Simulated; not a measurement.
# How long does CCSD(T) take for Ir2O4?

Ir2O4 has 6 atoms, and is taken here as neutral and with spin multiplicity 1. A run at the CCSD(T)/def2-SVP level (120 basis functions) finished in 51 s, on 4 threads of an Arm Neoverse V1, building on an earlier run. Every run below took under a minute.

Neighbour distances: Ir–Ir 2.41 Å, Ir–O 1.69 Å. Single points, computed with an electronic-structure code. Settings: no search from other starts; core potential; started from an earlier run. Each run used 4 threads of an Arm Neoverse V1.

| Method | Basis | Energy (hartree) | Correlation energy (hartree) | HOMO–LUMO gap (eV) | Wall time | Notes |
| --- | --- | --- | --- | --- | --- | --- |
| LDA | def2-TZVP (204 functions) | −507.42094 | – | 2.06 | 1.2 s |  |
| PBE-D4 | def2-TZVP (204 functions) | −509.61291 | – | 2.12 | 2.6 s | also forces |
| r²SCAN-D4 | def2-TZVP (204 functions) | −509.73318 | – | 2.48 | 4.8 s |  |
| PBE0-D4 | def2-TZVP (204 functions) | −509.38419 | – | 4.59 | 4.1 s |  |
| r²SCAN0-D4 | def2-TZVP (204 functions) | −509.46105 | – | 4.83 | 6.5 s |  |
| PBE-QIDH | def2-TZVP (204 functions) | −509.02469 | – | – | 7.0 s | 4 frozen orbitals |
| MP2 | def2-TZVP (204 functions) | −508.45101 | −2.16840 | – | 9.5 s | 4 frozen orbitals |
| CCSD(T) | def2-SVP (120 functions) | −507.57328 | −1.74178 | – | 51 s | 4 frozen orbitals |

No ratio to PBE-D4/def2-TZVP is drawn for the higher levels, since the runs differ in settings.

The CCSD(T)/def2-SVP run was launched with `dft run in.yaml --threads 4 --pin off --events-out ev --progress --plain --max-ram 4787MiB`.

Times are wall-clock times, each measured once on a host shared with other jobs, which makes it rough. The program was a development build of December 2026, and later builds may differ in speed. The results hold for the settings shown, and need not be converged.
